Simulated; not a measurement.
# CHOTe at 6 levels of theory: results, times and hardware

CHOTe has 4 atoms, and is taken here as neutral and with spin multiplicity 2. A run at the CCSD(T)/def2-TZVPP level (126 basis functions) needed 43 s, on 2 threads of an Arm Neoverse V2. Every run below took under a minute.

Neighbour distances: C–Te 1.94 Å, C–O 1.30 Å, O–H 0.97 Å. Single points, computed with an electronic-structure code. Settings: def2-TZVPP (126 functions); unrestricted; core potential. Each run used 2 threads of an Arm Neoverse V2.

| Method | Energy (hartree) | Correlation energy (hartree) | Wall time | Notes |
| --- | --- | --- | --- | --- |
| PBE-D4 | −381.79183 | – | 4.0 s |  |
| r²SCAN-D4 | −381.96381 | – | 6.0 s |  |
| B3LYP-D4 | −382.00885 | – | 2.8 s |  |
| PBE0-D4 | −381.79981 | – | 3.4 s |  |
| ωB97M-V | −381.84611 | – | 11 s |  |
| CCSD(T) | −381.11718 | −0.83895 | 43 s | 6 frozen orbitals |

No ratio to PBE-D4 is drawn for the higher levels, because of different settings or searches for a lower state. ⟨S²⟩ of the unrestricted determinant reaches 1.19, against 0.75 for a pure spin state. The T1 diagnostic reaches 0.055, so coupled cluster is less dependable here than usual.

The CCSD(T) run was launched with `dft run in.yaml --threads 2 --pin off --events-out ev --progress --plain --max-ram 4352MiB`.

Each time is the wall time of a single run on a host shared with other jobs, which makes it rough. The times of the program are those of a development build of December 2026. Unless noted, its times include a search for a lower state from other starts. Results belong to these settings; their convergence is not shown here.
